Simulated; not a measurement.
# CuSi2NH6O: results and run times by method

CuSi2NH6O has 11 atoms, and is taken here as neutral and with spin multiplicity 1. A run at the r²SCAN-D4/def2-SVP level (125 basis functions) took 4.2 s, on 2 threads of an Arm Neoverse V2. Every run below took under ten seconds.

Neighbour distances include: Cu–Si 2.24 to 3.02 Å, Cu–O 1.97 Å, Si–O 1.70 Å, Si–N 1.69 to 1.83 Å. Single points, computed with an electronic-structure code. Each run used 2 threads of an Arm Neoverse V2.

| Method | Basis | Energy (hartree) | HOMO–LUMO gap (eV) | Wall time | Notes |
| --- | --- | --- | --- | --- | --- |
| r²SCAN-D4 | def2-SVP (125 functions) | −2352.51176 | 2.93 | 4.2 s | no search from other starts |
| HF | STO-3G (52 functions) | −2322.63585 | – | 1.9 s |  |

No ratio is drawn from the two times, since the runs differ in settings.

The r²SCAN-D4/def2-SVP run was launched with `dft run input.yaml --threads 2 --pin off --max-ram 4350MiB --events-out events.jsonl --progress --plain --runs-dir runs`.

Each time is the wall time of a single run on a shared host, where other jobs can slow it. The times of the program are those of a development build of December 2026. Unless noted, its times include a search for a lower state from other starts. Results belong to these settings; their convergence is not shown here.
